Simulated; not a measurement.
# GeOCl2F at 11 levels of theory: results, times and hardware

GeOCl2F (SMILES [O][Ge]([F])([Cl])[Cl]) has 5 atoms, and is taken here as neutral and with spin multiplicity 2. A run at the CCSD(T)/def2-TZVPP level (194 basis functions) took 6.7 min, on 4 threads of an Arm Neoverse V1.

Neighbour distances: Ge–Cl 2.10 Å, Ge–F 1.71 Å, Ge–O 1.77 Å. Single points, computed with an electronic-structure code. Settings: unrestricted. Each one ran with 4 threads of an Arm Neoverse V1.

| Method | Basis | Energy (hartree) | Correlation energy (hartree) | Dipole (D) | Wall time | Notes |
| --- | --- | --- | --- | --- | --- | --- |
| LDA | def2-TZVPP (194 functions) | −3165.34745 | – | – | 6.5 s |  |
| BLYP-D4 | def2-TZVPP (194 functions) | −3172.69347 | – | – | 13 s |  |
| B97M-V | def2-TZVPP (194 functions) | −3171.96133 | – | – | 36 s |  |
| r²SCAN-D4 | def2-TZVPP (194 functions) | −3172.50602 | – | 1.04 | 27 s | also forces |
| BHLYP-D4 | def2-TZVPP (194 functions) | −3172.56691 | – | – | 17 s |  |
| HSE06-D4 | def2-TZVPP (194 functions) | −3171.89049 | – | – | 19 s |  |
| PBE0-D4 | def2-TZVPP (194 functions) | −3171.91214 | – | – | 19 s |  |
| PBE-QIDH | def2-TZVPP (194 functions) | −3171.39263 | – | – | 22 s | 21 frozen orbitals |
| MP2 | def2-QZVPP (343 functions) | −3170.34212 | −1.38701 | – | 72 s | 21 frozen orbitals |
| RPA@PBE | def2-TZVPP (194 functions) | −3170.42856 | −1.64864 | – | 17 s | 21 frozen orbitals |
| CCSD(T) | def2-TZVPP (194 functions) | −3169.99907 | −1.11968 | – | 6.7 min | 21 frozen orbitals |

No ratio to LDA/def2-TZVPP is drawn for the higher levels, because of different settings or searches for a lower state.

The CCSD(T)/def2-TZVPP run was launched with `dft run in.yaml --threads 4 --pin off --events-out ev --progress --plain --max-ram 10444MiB`.

Each time is the wall time of a single run on a host shared with other jobs, which makes it rough. The program was a development build of December 2026, and later builds may differ in speed. Unless noted, its times include a search for a lower state from other starts. Results belong to these settings; their convergence is not shown here.
